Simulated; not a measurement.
# How long does B2PLYP take for CrO2?

CrO2 has 3 atoms, and is taken here with a charge of −1 and with spin multiplicity 2. A run at the B2PLYP/def2-TZVPD level (128 basis functions) needed 14 s, on 2 threads of an Arm Neoverse V1, building on an earlier run.

Neighbour distances: Cr–O 1.83 to 1.84 Å, O–O 1.44 Å. Single points, run with an electronic-structure code. Settings: def2-TZVPD (128 functions); unrestricted; no search from other starts; started from an earlier run. Each one ran with 2 threads of an Arm Neoverse V1.
- PBE-D4 (also forces): 7.5 s; energy −1194.52618 hartree
- r²SCAN-D4: 15 s; energy −1194.79690 hartree
- B3LYP-D4: 11 s; energy −1194.90779 hartree
- PBE0-D4: 11 s; energy −1194.50564 hartree
- B2PLYP (7 frozen orbitals): 14 s; energy −1194.58258 hartree

No ratio to PBE-D4 is drawn for the higher levels, since the runs differ in settings. The highest filled level lies above zero in at least one run, where the extra charge is then held only by the finite basis. ⟨S²⟩ of the unrestricted determinant reaches 2.71, against 0.75 for a pure spin state.

The B2PLYP run was launched with `dft run in.yaml --threads 2 --pin off --events-out ev --progress --plain --max-ram 4352MiB`.

Times are wall-clock times, each measured once on a host shared with other jobs, which makes it rough. The times of the program are those of a development build of December 2026. The results hold for the settings shown, and need not be converged.
